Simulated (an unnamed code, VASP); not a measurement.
# How long does r²SCAN take for VAgH2O4?

The system is a periodic cell of composition VAgH2O4. A run at the r²SCAN level (32 atoms, 3×6×2 k mesh) needed 6.9 min in VASP, on one NVIDIA H100 GPU and 4 MPI ranks on an AMD EPYC 7R13 (Zen 3).

Starting cell: 32 atoms, space group Pnma, edges of 7.147, 3.655 and 15.763 Å, angles of 90°, 12.87 Å³ per atom. Relaxation of the atoms, run with the unnamed code. Further output: populations and field gradients. Settings: plane waves to 420 eV with PAW; a 3×6×2 k mesh; no spin polarisation; PBE. Result: gap 1.96 eV.

Cell: 32 atoms, space group Pnma, edges of 7.147, 3.655 and 15.763 Å, angles of 90°, 12.87 Å³ per atom. Single point with forces, stress and field gradients, computed with VASP 6.6.1. Settings: plane waves to 580 eV with PAW (Ag, H, O, V_sv); a 3×6×2 k mesh; no spin polarisation. r²SCAN took 6.9 min on one NVIDIA H100 GPU and 4 MPI ranks on an AMD EPYC 7R13 (Zen 3). Result: gap 2.12 eV, pressure −2.0 GPa, largest force 0.432 eV/Å.

The time of r²SCAN includes a first step with PBE, which took 3.9 min.

Each step of the r²SCAN run was launched with `mpirun -np 4 vasp_std > vasp.out`.

Times are wall-clock times, each measured once on a shared host, where other jobs can slow it. Other jobs may have used the GPU too. Gaps are read on the k mesh, which can miss the band edges. The results hold for the settings shown, and need not be converged.
